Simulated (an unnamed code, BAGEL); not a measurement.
# Timings for CH2BClO2: PBE, B3LYP and more

CH2BClO2 (SMILES OB1OC1Cl) has 7 atoms, and is taken here as neutral and with spin multiplicity 1. A run at the B3LYP/cc-pVDZ level (84 basis functions) took 18 s in BAGEL, on 1 thread of an Arm Neoverse N1. Every run below took under a minute.

Neighbour distances include: C–Cl 1.75 Å, C–O 1.48 Å, B–O 1.33 to 1.35 Å, B–C 1.50 Å. Single points, run with BAGEL 1.2.2. Settings: cc-pVDZ (84 functions); density fitting with qzvpp-jkfit. Hardware for each run: 1 thread of an Arm Neoverse N1.

| Method | Energy (hartree) | HOMO–LUMO gap (eV) | Dipole (D) | Wall time |
| --- | --- | --- | --- | --- |
| HF | −672.99845 | 15.37 | 2.42 | 2.2 s |
| B3LYP | −674.87975 | 7.81 | 2.30 | 18 s |
| PBE0 | −674.47891 | 8.31 | 2.35 | 24 s |

No ratio to HF is drawn for B3LYP or PBE0, because of a very short run.

Neighbour distances at the start include: C–Cl 1.80 Å, C–O 1.43 Å, B–O 1.43 to 1.50 Å, B–C 1.62 Å. Geometry optimisation, run with the unnamed code. Settings: def2-SVP (84 functions). PBE-D4 took 11 s on 2 threads of an AMD EPYC 9R14 (Zen 4). Result: energy −674.12172 hartree, dipole 2.13 D.

The B3LYP/cc-pVDZ run was launched with `BAGEL_NUM_THREADS=1 BAGEL job.json > job.out`.

Times are wall-clock times, each measured once on a shared host, where other jobs can slow it. The unnamed code was a development build of December 2026, and later builds may differ in speed. Unless noted, its times include a search for a lower state from other starts. Results belong to these settings; their convergence is not shown here.
